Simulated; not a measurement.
# C2H2BNSe at 7 levels of theory: results, times and hardware

C2H2BNSe (SMILES BC#N.[C][Se]) has 7 atoms, and is taken here as neutral and with spin multiplicity 1. A run at the CCSD(T)/aug-pcseg-1 level (146 basis functions) took 1.7 min, on 1 thread of an Intel Xeon at 2.7 GHz. Every run below took under five minutes.

Neighbour distances: C–Se 1.65 Å, C–N 1.15 Å, B–C 1.52 Å, B–H 1.19 Å. No bond of normal length joins CH2BN and CSe, which come within 2.59 Å. Single points, run with an electronic-structure code. Settings: aug-pcseg-1 (146 functions). Each one ran with 1 thread of an Intel Xeon at 2.7 GHz.

| Method | Energy (hartree) | Correlation energy (hartree) | Wall time | Notes |
| --- | --- | --- | --- | --- |
| RPBE | −2558.01032 | – | 6.6 s |  |
| B97M-V | −2557.65464 | – | 17 s |  |
| B3LYP-D4 | −2558.17416 | – | 8.1 s |  |
| BHLYP-D3(BJ)-ATM | −2558.00487 | – | 9.6 s |  |
| r²SCAN0-D3(BJ) | −2557.95580 | – | 12 s |  |
| MP2 | −2556.01968 | −0.62412 | 9.6 s | 13 frozen orbitals |
| CCSD(T) | −2556.08127 | −0.68570 | 1.7 min | 13 frozen orbitals |

With matching settings and hardware, B3LYP-D4 took about 0.47 times as long as B97M-V, and MP2 about 0.55 times. A ratio under one can come from fewer iterations or a quieter host. No ratio to B97M-V is drawn for CCSD(T), since the runs differ in settings. MP2 gives 91 % of the correlation energy of CCSD(T).

The CCSD(T) run was launched with `dft run in.yaml --threads 1 --pin off --max-ram 2610MiB --events-out events.jsonl --progress --plain --runs-dir runs`.

Times are wall-clock times, each measured once on a host shared with other jobs, which makes it rough. The program was a development build of December 2026, and later builds may differ in speed. Unless noted, its times include a search for a lower state from other starts. The results hold for the settings shown, and need not be converged.
